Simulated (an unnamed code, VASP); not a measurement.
# How long does r²SCAN take for Zr2As3S?

The system is a crystal of composition Zr2As3S. A run at the r²SCAN level (6 atoms, 10×10×6 k mesh) needed 6.2 min in VASP, with 1 MPI rank on an Intel Xeon 6975P-C (Granite Rapids).

Cell: 6 atoms, space group P4mm, edges of 3.765, 3.765 and 7.986 Å, angles of 90°, 18.87 Å³ per atom. Single points with forces and stress, run with VASP 6.6.1. Settings: plane waves to 520 eV with PAW (As, S, Zr_sv); a 10×10×6 k mesh; no spin polarisation.
- PBEsol: 9.6 min with 1 MPI rank on an Intel Xeon Platinum 8259CL (Cascade Lake); no gap, pressure −3.4 GPa, largest force 0.056 eV/Å
- r²SCAN: 6.2 min with 1 MPI rank on an Intel Xeon 6975P-C (Granite Rapids); no gap, pressure 0.1 GPa, largest force 0.007 eV/Å

No cost ratio is given, since the runs differ in hardware and settings. The time of r²SCAN includes a first step with PBE, which took 92 s.

Starting cell: 6 atoms, space group P4mm, edges of 3.781, 3.781 and 8.026 Å, angles of 90°, 19.12 Å³ per atom. Relaxation of cell and atoms, run with the unnamed code. Further output: fields on a grid. Settings: plane waves to 500 eV with PAW; a 10×10×6 k mesh; no spin polarisation; r²SCAN. Result: relaxed volume 18.87 Å³/atom, no gap.

Each step of the r²SCAN (VASP) run was launched with `mpirun -np 1 vasp_std > vasp.out`.

Each time is the wall time of a single run on a host shared with other jobs, which makes it rough. Results belong to these settings; their convergence is not shown here.
